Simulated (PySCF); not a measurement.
# How long does CCSD(T) take for C2H4O2Se?

C2H4O2Se (SMILES O=C[Se]CO) has 9 atoms, and is taken here as neutral and with spin multiplicity 1. A run at the CCSD(T)/def2-SVP level (108 basis functions) took 3.1 min in PySCF, on 1 thread of an Intel Xeon at 2.5 GHz (Skylake/Cascade Lake). Every run below took under ten minutes.

Neighbour distances: C–Se 1.92 to 1.97 Å, C–O 1.19 to 1.39 Å, O–H 0.96 Å, C–H 1.09 to 1.11 Å. Single points, computed with PySCF 2.14.0.

| Method | Basis | Energy (hartree) | Correlation energy (hartree) | HOMO–LUMO gap (eV) | Dipole (D) | Wall time | Hardware | Notes |
| --- | --- | --- | --- | --- | --- | --- | --- | --- |
| PBE | def2-TZVP (196 functions) | −2630.08589 | – | 4.12 | 2.46 | 5.9 min | 1 thread, Intel Xeon at 2.5 GHz (Skylake/Cascade Lake) | also forces |
| HF | def2-SVP (108 functions) | −2627.12564 | – | 13.30 | 2.91 | 37 s | 1 thread, Intel Xeon at 2.5 GHz (Skylake/Cascade Lake) | also forces |
| B3LYP | 6-31G* (103 functions) | −2630.33189 | – | 6.02 | 2.39 | 1.8 min | 1 thread, Intel Xeon at 2.5 GHz (Skylake/Cascade Lake) | Cartesian functions; also forces |
| PBE0 | def2-SVP (108 functions) | −2629.59551 | – | 6.38 | 2.51 | 2.0 min | 1 thread, Intel Xeon at 2.5 GHz (Skylake/Cascade Lake) | also forces |
| B2PLYP | 6-311G** (140 functions) | −2630.03703 | – | – | – | 90 s | 1 thread, Intel Xeon at 2.5 GHz (Skylake/Cascade Lake) | 13 frozen orbitals |
| MP2 | def2-SVP (108 functions) | −2627.99974 | −0.87410 | – | – | 2.3 s | 1 thread, Intel Xeon Platinum 8581C (Emerald Rapids) | 13 frozen orbitals |
| CCSD(T) | def2-SVP (108 functions) | −2628.05290 | −0.92725 | – | – | 3.1 min | 1 thread, Intel Xeon at 2.5 GHz (Skylake/Cascade Lake) | 13 frozen orbitals |

At the same numerical settings on the same kind of machine, PBE0/def2-SVP took about 3.2 times as long as HF/def2-SVP. No ratio to HF/def2-SVP is drawn for the other higher levels, since the runs differ in hardware or settings. MP2/def2-SVP gives 94 % of the correlation energy of CCSD(T)/def2-SVP.

The CCSD(T)/def2-SVP run was launched with `OMP_NUM_THREADS=1 python calc.py`.

Times are wall-clock times, each measured once on a shared host, where other jobs can slow it. Results belong to these settings; their convergence is not shown here.
